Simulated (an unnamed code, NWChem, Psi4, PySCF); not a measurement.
# What PBE and CCSD(T) cost for MgF2

MgF2 (SMILES [F][Mg][F]) has 3 atoms, and is taken here as neutral and with spin multiplicity 1. A run at the CCSD(T)/cc-pVTZ level (94 basis functions) finished in 11 s in the unnamed code, on 1 thread of an Arm Neoverse V1.

Neighbour distances: Mg–F 1.75 Å. Single points, run with the unnamed code.

| Method | Basis | Energy (hartree) | Correlation energy (hartree) | HOMO–LUMO gap (eV) | Wall time | Hardware | Notes |
| --- | --- | --- | --- | --- | --- | --- | --- |
| BLYP | cc-pVTZ (94 functions) | −399.97742 | – | 5.59 | 3.6 s | 1 thread, Arm Neoverse V1 |  |
| PBE | cc-pVTZ (94 functions) | −399.66468 | – | 5.71 | 3.6 s | 1 thread, Arm Neoverse V1 |  |
| r²SCAN | cc-pVTZ (94 functions) | −399.87356 | – | 6.74 | 6.9 s | 1 thread, Arm Neoverse V1 |  |
| HF | cc-pVTZ (94 functions) | −398.70155 | – | 15.81 | 1.5 s | 1 thread, Arm Neoverse V1 |  |
| HSE06 | cc-pVTZ (94 functions) | −399.66690 | – | 7.67 | 4.2 s | 1 thread, Arm Neoverse V1 |  |
| PBE0 | cc-pVTZ (94 functions) | −399.68045 | – | 8.44 | 4.2 s | 1 thread, Arm Neoverse V1 |  |
| ωB97M-V | cc-pVTZ (94 functions) | −399.92162 | – | 12.24 | 32 s | 1 thread, Arm Neoverse V1 |  |
| PBE-QIDH | cc-pVTZ (94 functions) | −399.58158 | – | – | 5.4 s | 1 thread, Arm Neoverse V1 | 3 frozen orbitals |
| MP2 | cc-pVTZ (94 functions) | −399.27601 | −0.57446 | – | 1.8 s | 1 thread, Arm Neoverse V1 | 3 frozen orbitals |
| RPA@PBE | cc-pVTZ (94 functions) | −399.51877 | −0.85005 | – | 6.3 s | 1 thread, Arm Neoverse V1 | 3 frozen orbitals |
| CCSD(T) | cc-pVTZ (94 functions) | −399.28803 | −0.58649 | – | 11 s | 1 thread, Arm Neoverse V1 | 3 frozen orbitals |
| CCSDT | STO-3G (19 functions) | −393.31279 | −0.07634 | – | 2.4 s | 1 thread, AMD EPYC 7R43 (Zen 3) | 3 frozen orbitals |
| CCSDT(Q) | STO-3G (19 functions) | −393.31326 | −0.07681 | – | 2.5 s | 1 thread, AMD EPYC 7R43 (Zen 3) | 3 frozen orbitals |
| CCSDTQ | STO-3G (19 functions) | −393.31305 | −0.07660 | – | 49 s | 1 thread, AMD EPYC 7R43 (Zen 3) | 3 frozen orbitals |
| full CI | STO-3G (19 functions) | −393.31304 | – | – | 5.7 s | 1 thread, AMD EPYC 7R43 (Zen 3) | 3 frozen orbitals |

With matching settings and hardware, PBE-QIDH/cc-pVTZ took about 1.5 times as long as PBE/cc-pVTZ, MP2/cc-pVTZ about 0.49 times and RPA@PBE/cc-pVTZ about 1.8 times. A ratio under one can come from fewer iterations or a quieter host. No ratio to PBE/cc-pVTZ is drawn for some of the others, since the runs differ in hardware or settings. MP2/cc-pVTZ gives 98 % of the correlation energy of CCSD(T)/cc-pVTZ.

The geometry is the same as above. Single points, computed with Psi4 1.11.

| Method | Basis | Energy (hartree) | Correlation energy (hartree) | HOMO–LUMO gap (eV) | Hardware | Notes |
| --- | --- | --- | --- | --- | --- | --- |
| PBE | cc-pVTZ (94 functions) | −399.66468 | – | 5.71 | 1 thread, Intel Xeon 6975P-C (Granite Rapids) | also forces |
| M06-L | cc-pVTZ (94 functions) | −399.93961 | – | 7.20 | 1 thread, Intel Xeon 6975P-C (Granite Rapids) |  |
| HF | cc-pVTZ (94 functions) | −398.70155 | – | 15.81 | 1 thread, Intel Xeon Platinum 8259CL (Cascade Lake) | also forces |
| ωB97M-V | cc-pVTZ (94 functions) | −399.92161 | – | 12.24 | 1 thread, Intel Xeon 6975P-C (Granite Rapids) |  |
| B2PLYP | cc-pVTZ (94 functions) | −399.77709 | – | – | 1 thread, Intel Xeon 6975P-C (Granite Rapids) | 3 frozen orbitals; density fitting for correlation |
| MP2 | cc-pVTZ (94 functions) | −399.27601 | −0.57446 | – | 1 thread, Intel Xeon Platinum 8259CL (Cascade Lake) | 3 frozen orbitals |
| CISD | jun-cc-pV(D+d)Z (63 functions) | −399.03484 | −0.39205 | – | 1 thread, Intel Xeon 6975P-C (Granite Rapids) | 7 frozen orbitals |
| CCSD(T) | cc-pVTZ (94 functions) | −399.28803 | −0.58649 | – | 1 thread, AMD EPYC 7R43 (Zen 3) | 3 frozen orbitals |

No ratio to PBE/cc-pVTZ is drawn for the higher levels, since the runs differ in hardware or settings. MP2/cc-pVTZ gives 98 % of the correlation energy of CCSD(T)/cc-pVTZ.

The geometry is the same as above. Single points, run with NWChem 7.3.0. Settings: cc-pVTZ (94 functions).

| Method | Energy (hartree) | Correlation energy (hartree) | HOMO–LUMO gap (eV) | Hardware | Notes |
| --- | --- | --- | --- | --- | --- |
| PBE | −399.66468 | – | 5.71 | 1 thread, Intel Xeon Platinum 8259CL (Cascade Lake) | also forces |
| M06-L | −399.93965 | – | – | 1 thread, AMD EPYC 7R13 (Zen 3) | also forces |
| HF | −398.70155 | – | 15.81 | 1 thread, AMD EPYC 9R45 (Zen 5) | also forces |
| B3LYP | −400.00267 | – | 7.77 | 1 thread, AMD EPYC 7R13 (Zen 3) | also forces |
| B2PLYP | −399.77708 | – | – | 1 thread, AMD EPYC 9R45 (Zen 5) | 3 frozen orbitals |
| MP2 | −399.27601 | −0.57446 | – | 1 thread, AMD EPYC 9R45 (Zen 5) | 3 frozen orbitals; also forces |
| CCSD(T) | −399.28803 | −0.58649 | – | 1 thread, Intel Xeon Platinum 8259CL (Cascade Lake) | 3 frozen orbitals |

MP2 gives 98 % of the correlation energy of CCSD(T).

The geometry is the same as above. Single points, run with PySCF 2.14.0.

| Method | Basis | Energy (hartree) | Correlation energy (hartree) | HOMO–LUMO gap (eV) | Hardware | Notes |
| --- | --- | --- | --- | --- | --- | --- |
| PBE | cc-pVTZ (94 functions) | −399.66485 | – | 5.72 | 1 thread, Arm Neoverse V2 |  |
| r²SCAN | cc-pVTZ (94 functions) | −399.87371 | – | 6.74 | 1 thread, Arm Neoverse V2 |  |
| PBE0 | cc-pVTZ (94 functions) | −399.68059 | – | 8.44 | 1 thread, Arm Neoverse V2 |  |
| B2PLYP | cc-pVTZ (94 functions) | −399.77723 | – | – | 1 thread, Arm Neoverse V2 | 3 frozen orbitals |
| MP2 | def2-SVP (46 functions) | −398.80115 | −0.41708 | – | 1 thread, Intel Xeon at 2.7 GHz | 3 frozen orbitals; also forces |
| CCSD(T) | cc-pVTZ (94 functions) | −399.28819 | −0.58652 | – | 1 thread, Arm Neoverse V2 | 3 frozen orbitals |

The CCSD(T)/cc-pVTZ (unnamed code) run was launched with `dft run in.yaml --threads 1 --pin off --max-ram 3480MiB --events-out events.jsonl --progress --plain --runs-dir runs`.

Times are wall-clock times, each measured once on a host shared with other jobs, which makes it rough. The times of the unnamed code are those of a development build of December 2026. Unless noted, its times include a search for a lower state from other starts. Results belong to these settings; their convergence is not shown here.
